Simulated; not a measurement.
What PBE and CCSD(T) cost for C2H8AlCl

C2H8AlCl has 12 atoms, and is taken here as neutral and with spin multiplicity 1. A run at the CCSD(T)/def2-TZVPP level (258 basis functions) needed 2.0 min, on 4 threads of an Arm Neoverse V1.

Neighbour distances include: Al–Cl 2.66 Å, Al–C 1.96 Å, C–C 1.53 Å, Cl–H 1.28 Å. The geometry need not be a minimum. Single points, computed with an electronic-structure code. Hardware for each run: 4 threads of an Arm Neoverse V1.

Method     Basis                       Energy (hartree)  Correlation energy (hartree)  HOMO–LUMO gap (eV)  Wall time  Notes
BLYP-D4    def2-TZVPP (258 functions)  −783.65309        –                             –                   2.2 s
PBE-D4     def2-TZVPP (258 functions)  −783.25085        –                             –                   2.2 s
B97M-V     def2-TZVPP (258 functions)  −783.52707        –                             –                   11 s
r²SCAN-D4  def2-TZVPP (258 functions)  −783.58459        –                             –                   4.6 s
HF         STO-3G (36 functions)       −773.03604        –                             –                   0.10 s
B3LYP-D4   def2-TZVPP (258 functions)  −783.75854        –                             –                   2.7 s
PBE0-D4    def2-TZVPP (258 functions)  −783.33095        –                             6.56                3.2 s
ωB97M-V    def2-TZVPP (258 functions)  −783.59335        –                             –                   9.0 s
PBE-QIDH   def2-TZVPP (258 functions)  −783.14468        –                             –                   6.0 s      12 frozen orbitals
MP2        def2-QZVPP (494 functions)  −782.57669        −0.70444                      –                   23 s       12 frozen orbitals
RPA@PBE    def2-TZVPP (258 functions)  −782.95975        −1.15678                      –                   5.5 s      12 frozen orbitals
CCSD(T)    def2-TZVPP (258 functions)  −782.59201        −0.74383                      –                   2.0 min    12 frozen orbitals

At the same numerical settings on the same kind of machine, PBE-QIDH/def2-TZVPP took about 2.8 times as long as PBE-D4/def2-TZVPP, RPA@PBE/def2-TZVPP about 2.6 times and CCSD(T)/def2-TZVPP about 56 times. No ratio to PBE-D4/def2-TZVPP is drawn for MP2/def2-QZVPP, since the runs differ in settings.

The CCSD(T)/def2-TZVPP run was launched with:
    dft run in.yaml --threads 4 --pin off --events-out ev --progress --plain --max-ram 9574MiB

Each time is the wall time of a single run on a shared host, where other jobs can slow it. The times of the program are those of a development build of December 2026. Unless noted, its times include a search for a lower state from other starts. The results hold for the settings shown, and need not be converged.
